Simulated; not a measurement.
# How long does CCSD(T) take for CH4GeO2?

CH4GeO2 (SMILES [OH][GeH]1[CH2][O]1) has 8 atoms, and is taken here as neutral and with spin multiplicity 1. A run at the CCSD(T)/def2-TZVPP level (197 basis functions) finished in 2.3 min, on 2 threads of an Arm Neoverse V2. Every run below took under five minutes.

Neighbour distances include: Ge–O 1.76 to 1.82 Å, Ge–C 1.88 Å, C–O 1.44 Å, Ge–H 1.52 Å. Single points, run with an electronic-structure code. Each run used 2 threads of an Arm Neoverse V2.

| Method | Basis | Energy (hartree) | Correlation energy (hartree) | HOMO–LUMO gap (eV) | Dipole (D) | Wall time | Notes |
| --- | --- | --- | --- | --- | --- | --- | --- |
| BLYP-D4 | def2-TZVPP (197 functions) | −2268.04985 | – | 4.55 | – | 2.5 s |  |
| revPBE-D4 | def2-TZVPP (197 functions) | −2267.82111 | – | 4.66 | – | 2.5 s |  |
| B97M-V | def2-TZVPP (197 functions) | −2267.59041 | – | 5.10 | – | 14 s |  |
| r²SCAN-D4 | def2-TZVPP (197 functions) | −2267.92061 | – | 5.13 | 2.16 | 7.0 s | also forces |
| HSE06-D4 | def2-TZVPP (197 functions) | −2267.54835 | – | 6.01 | – | 4.3 s |  |
| LC-ωPBE | def2-TZVPP (197 functions) | −2267.63574 | – | 11.65 | – | 3.0 s |  |
| PBE0-D4 | def2-TZVPP (197 functions) | −2267.55682 | – | 6.78 | – | 3.9 s |  |
| B2PLYP | def2-TZVPP (197 functions) | −2267.52415 | – | – | – | 7.0 s | 12 frozen orbitals |
| MP2 | def2-QZVPP (380 functions) | −2266.60682 | −1.21635 | – | – | 25 s | 12 frozen orbitals |
| RPA@PBE | def2-TZVPP (197 functions) | −2266.66332 | −1.39187 | – | – | 6.5 s | 12 frozen orbitals |
| CCSD(T) | def2-TZVPP (197 functions) | −2266.28774 | −0.94892 | – | – | 2.3 min | 12 frozen orbitals |

With matching settings and hardware, B2PLYP/def2-TZVPP took about 2.9 times as long as BLYP-D4/def2-TZVPP, RPA@PBE/def2-TZVPP about 2.7 times and CCSD(T)/def2-TZVPP about 55 times. No ratio to BLYP-D4/def2-TZVPP is drawn for r²SCAN-D4/def2-TZVPP or MP2/def2-QZVPP, since the runs differ in settings.

The CCSD(T)/def2-TZVPP run was launched with `dft run in.yaml --threads 2 --pin off --events-out ev --progress --plain --max-ram 4352MiB`.

Times are wall-clock times, each measured once on a host shared with other jobs, which makes it rough. The times of the program are those of a development build of December 2026. Unless noted, its times include a search for a lower state from other starts. Results belong to these settings; their convergence is not shown here.
